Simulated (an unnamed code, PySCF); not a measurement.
# The cost of calculations on C3H3F

C3H3F (SMILES [CH]=[C+]CF) has 7 atoms, and is taken here with a charge of +1 and with spin multiplicity 2. A run at the PBE0/def2-TZVPD level (178 basis functions) finished in 47 s in the unnamed code, on 1 thread of an AMD EPYC (Zen 3).

Neighbour distances: C–F 1.32 Å, C–C 1.25 to 1.42 Å, C–H 1.09 to 1.13 Å. Single point, computed with PySCF 2.14.0 (with in-house routines). Settings: ma-def2-TZVP (158 functions); unrestricted; density fitting; ωB97X-D3(BJ). Result: energy −215.63198 hartree.

Another geometry was used too. Neighbour distances: C–F 1.38 Å, C–C 1.21 to 1.46 Å, C–H 1.07 to 1.11 Å. Single point, computed with the unnamed code. Settings: def2-TZVPD (178 functions); unrestricted. PBE0 took 47 s on 1 thread of an AMD EPYC (Zen 3). Result: energy −215.33700 hartree.

The PBE0/def2-TZVPD run was launched with `dft run input.yaml --threads 1 --pin off --max-ram 2610MiB --events-out events.jsonl --progress --plain --runs-dir runs`.

Each time is the wall time of a single run on a shared host, where other jobs can slow it. The times of the unnamed code are those of a development build of December 2026. Unless noted, its times include a search for a lower state from other starts. The results hold for the settings shown, and need not be converged.
